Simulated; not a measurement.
# RuP10 at 3 levels of theory: results, times and hardware

RuP10 has 11 atoms, and is taken here with a charge of +1 and with spin multiplicity 2. A run at the PBE0-D4/def2-SVP level (211 basis functions) took 44 s, on 4 threads of an Intel Xeon Platinum 8175M (Skylake). Every run below took under five minutes.

Neighbour distances: Ru–P 2.50 Å, P–P 2.14 Å. Single points, computed with an electronic-structure code. Settings: def2-SVP (211 functions); unrestricted; no search from other starts; core potential. Each one ran with 4 threads of an Intel Xeon Platinum 8175M (Skylake).
- PBE-D4 (started from an earlier run): 28 s; energy −3505.91324 hartree
- r²SCAN-D4 (started from an earlier run): 72 s; energy −3507.17590 hartree
- PBE0-D4: 44 s; energy −3506.09673 hartree

No ratio to PBE-D4 is drawn for r²SCAN-D4 or PBE0-D4, because of different settings or a start from an earlier run.

The PBE0-D4 run was launched with `dft run in.yaml --threads 4 --pin off --events-out ev --progress --plain --max-ram 6963MiB`.

Each time is the wall time of a single run on a shared host, where other jobs can slow it. The program was a development build of December 2026, and later builds may differ in speed. Results belong to these settings; their convergence is not shown here.
